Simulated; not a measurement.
# AlSi18N24: results and run times by method

The system is a supercell of composition AlSi18N24 with a charge of +2 per cell. A run at the r²SCAN level (43 atoms, 1×1×1 shifted k mesh) needed 27 s, on 7 threads of an Arm Neoverse V2. Every run below took under a minute.

Starting cell: 43 atoms, edges of 7.625, 7.625 and 8.731 Å, angles of 90°, 90° and 120°, 10.22 Å³ per atom. Relaxation of the atoms, run with an electronic-structure code. Further output: populations. Settings: plane waves to 420 eV with PAW; a 1×1×1 shifted k mesh; spin-polarised; symmetry off. PBEsol took 26 s on 7 threads of an Arm Neoverse V2. Result: gap 0.85 eV, net moment 1.00 μB.

Cell: 43 atoms, edges of 7.625, 7.625 and 8.731 Å, angles of 90°, 90° and 120°, 10.22 Å³ per atom. Its atoms' positions may differ from those above. Single point with forces, populations and analysis of states, run with an electronic-structure code. Settings: plane waves to 500 eV with PAW; a 1×1×1 shifted k mesh; spin-polarised; symmetry off. r²SCAN took 27 s on 7 threads of an Arm Neoverse V2. Result: gap 1.43 eV, largest force 0.316 eV/Å, net moment 1.00 μB.

The r²SCAN run was launched with `dft run in.yaml --threads 7 --pin off --max-ram 13300MiB --runs-dir r --events-out ev --progress --plain`.

Times are wall-clock times, each measured once on a shared host, where other jobs can slow it. The times of the program are those of a development build of December 2026. With spin, its times can include a search for a lower state. Gaps lie between the cell's highest filled and lowest empty level on the k mesh. The 1×1×1 mesh is coarse, and a denser one would cost more. The results hold for the settings shown, and need not be converged.
